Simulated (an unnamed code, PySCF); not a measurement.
# How long does CCSD(T) take for C8H4Si?

C8H4Si (SMILES C#C[Si](C#C)(C#C)C#C) has 13 atoms, and is taken here as neutral and with spin multiplicity 1. A run at the CCSD(T)/def2-TZVPP level (346 basis functions) took 9.5 s in the unnamed code, on one NVIDIA H100 GPU and 2 threads of an AMD EPYC 7R13 (Zen 3).

Neighbour distances: Si–C 1.82 Å, C–C 1.20 to 1.21 Å, C–H 1.07 Å. Single points, run with the unnamed code. Hardware for each run: one NVIDIA H100 GPU and 2 threads of an AMD EPYC 7R13 (Zen 3).

| Method | Basis | Energy (hartree) | Correlation energy (hartree) | HOMO–LUMO gap (eV) | Wall time | Notes |
| --- | --- | --- | --- | --- | --- | --- |
| LDA | def2-TZVPP (346 functions) | −592.62567 | – | 5.27 | 2.2 s |  |
| BLYP-D4 | def2-TZVPP (346 functions) | −596.57428 | – | 5.30 | 2.6 s |  |
| B97M-V | def2-TZVPP (346 functions) | −596.58478 | – | 5.79 | 5.5 s |  |
| r²SCAN-D4 | def2-TZVPP (346 functions) | −596.42999 | – | 5.75 | 3.1 s | also forces |
| HSE06-D4 | def2-TZVPP (346 functions) | −596.11417 | – | 6.65 | 4.1 s |  |
| PBE0-D4 | def2-TZVPP (346 functions) | −596.13850 | – | 7.44 | 3.2 s |  |
| ωB97X-V | def2-TZVPP (346 functions) | −596.49816 | – | 11.98 | 4.2 s |  |
| B2PLYP | def2-TZVPP (346 functions) | −596.27234 | – | – | 3.8 s | 13 frozen orbitals |
| MP2 | def2-QZVPP (646 functions) | −595.52746 | −1.37594 | – | 4.5 s | 13 frozen orbitals |
| RPA@PBE | def2-TZVPP (346 functions) | −596.09456 | −2.04618 | – | 6.5 s | 13 frozen orbitals |
| CCSD(T) | def2-TZVPP (346 functions) | −595.52492 | −1.39409 | – | 9.5 s | 13 frozen orbitals |

No ratio to LDA/def2-TZVPP is drawn for the higher levels, because of different settings or a GPU on a shared host.

Another geometry was used too. Neighbour distances: Si–C 1.83 Å, C–C 1.22 Å, C–H 1.08 Å. NMR calculations, computed with PySCF 2.14.0 (with in-house routines). Settings: pcSseg-1 (180 functions); density fitting. Hardware for each run: 1 thread of an Intel Xeon at 2.5 GHz.

| Method | Mean C shielding (ppm) | Mean H shielding (ppm) | HOMO–LUMO gap (eV) | Notes |
| --- | --- | --- | --- | --- |
| KT2 | 99.6 | 28.63 | 5.20 |  |
| PBE0 | 91.1 | 28.89 | 7.41 | also field gradients and fields on a grid |

The CCSD(T)/def2-TZVPP run was launched with `dft run in.yaml --threads 2 --pin off --events-out ev --progress --plain --max-ram 22528MiB --backend cuda --devices 0, --max-vram 18GiB`.

Each time is the wall time of a single run on a shared host, where other jobs can slow it. Other jobs may have used the GPU too. The times of the unnamed code are those of a development build of December 2026. Unless noted, its times include a search for a lower state from other starts. Results belong to these settings; their convergence is not shown here.
